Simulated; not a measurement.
# The cost of calculations on CH3GeN

CH3GeN has 6 atoms, and is taken here with a charge of −1 and with spin multiplicity 2. A run at the r²SCAN-D4/def2-SVPD level (102 basis functions) finished in 2.9 s, on 2 threads of an Intel Xeon Platinum 8259CL (Cascade Lake). Every run below took under ten seconds.

Neighbour distances include: Ge–N 2.16 Å, Ge–C 1.94 Å, C–N 1.41 Å, N–H 1.02 Å. No bond of normal length joins CH2GeN and H, which come within 1.99 Å. Single points, computed with an electronic-structure code. Settings: unrestricted. Each one ran with 2 threads of an Intel Xeon Platinum 8259CL (Cascade Lake).
- r²SCAN-D4 (def2-SVPD, 102 functions; no search from other starts): 2.9 s; energy −2171.18538 hartree
- HF (STO-3G, 31 functions): 0.67 s; energy −2144.30816 hartree

No ratio is drawn from the two times, since the runs differ in settings. The highest filled level lies above zero in at least one run, where the extra charge is then held only by the finite basis. ⟨S²⟩ of the unrestricted determinant reaches 0.92, against 0.75 for a pure spin state.

The r²SCAN-D4/def2-SVPD run was launched with `dft run input.yaml --threads 2 --pin off --max-ram 4350MiB --events-out events.jsonl --progress --plain --runs-dir runs`.

Each time is the wall time of a single run on a host shared with other jobs, which makes it rough. The program was a development build of December 2026, and later builds may differ in speed. Unless noted, its times include a search for a lower state from other starts. The results hold for the settings shown, and need not be converged.
